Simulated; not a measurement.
# What ωB97M-V and HSE06 cost for C6H3In

C6H3In (SMILES C#[C][In]([C]#C)[C]#C) has 10 atoms, and is taken here as neutral and with spin multiplicity 3, which need not be its ground state. A run at the HSE06-D3(BJ)/def2-SVPD level (176 basis functions) needed 2.5 min, on 2 threads of an AMD EPYC 7R13 (Zen 3). Every run below took under five minutes.

Neighbour distances: In–C 2.07 Å, C–C 1.21 Å, C–H 1.07 Å. Single points with forces, run with an electronic-structure code. Settings: def2-SVPD (176 functions); unrestricted; core potential. Hardware for each run: 2 threads of an AMD EPYC 7R13 (Zen 3).

| Method | Energy (hartree) | Dipole (D) | Wall time |
| --- | --- | --- | --- |
| HSE06-D3(BJ) | −419.71932 | 3.70 | 2.5 min |
| ωB97M-V | −419.87626 | 3.95 | 58 s |

No cost ratio is given, since the runs differ in settings.

The HSE06-D3(BJ) run was launched with `dft run in.yaml --threads 2 --pin off --events-out ev --progress --plain --max-ram 32768MiB --backend cpu`.

Each time is the wall time of a single run on a shared host, where other jobs can slow it. The program was a development build of December 2026, and later builds may differ in speed. Unless noted, its times include a search for a lower state from other starts. Results belong to these settings; their convergence is not shown here.
